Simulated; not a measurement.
# What PBE and MP2 cost for Cu2Te8

Cu2Te8 has 10 atoms, and is taken here as neutral and with spin multiplicity 1. A run at the MP2/def2-SVP level (270 basis functions) needed 38 s, on 4 threads of an Arm Neoverse V1, building on an earlier run. Every run below took under ten minutes.

Neighbour distances: Te–Te 2.70 to 2.83 Å, Cu–Te 2.51 to 2.69 Å, Cu–Cu 2.71 Å. Single points, computed with an electronic-structure code. Settings: no search from other starts. Hardware for each run: 4 threads of an Arm Neoverse V1.
- PBE-D4 (def2-SVP, 270 functions; core potential; started from an earlier run): 12 s; energy −5424.62685 hartree, HOMO–LUMO gap 1.12 eV
- r²SCAN-D4 (def2-SVP, 270 functions; core potential; started from an earlier run): 28 s; energy −5425.94375 hartree, HOMO–LUMO gap 1.26 eV
- HF (STO-3G, 252 functions): 6.7 min; energy −55618.06261 hartree, HOMO–LUMO gap 4.58 eV
- PBE0-D4 (def2-SVP, 270 functions; core potential; started from an earlier run; also forces): 47 s; energy −5424.74427 hartree, HOMO–LUMO gap 2.55 eV, dipole 3.34 D
- MP2 (def2-SVP, 270 functions; 50 frozen orbitals; core potential; started from an earlier run): 38 s; energy −5415.26985 hartree, correlation energy −1.62593 hartree

No ratio to PBE-D4/def2-SVP is drawn for r²SCAN-D4/def2-SVP, PBE0-D4/def2-SVP or MP2/def2-SVP, because of different settings or a start from an earlier run.

The MP2/def2-SVP run was launched with `dft run in.yaml --threads 4 --pin off --events-out ev --progress --plain --max-ram 6963MiB`.

Each time is the wall time of a single run on a host shared with other jobs, which makes it rough. The program was a development build of December 2026, and later builds may differ in speed. Results belong to these settings; their convergence is not shown here.
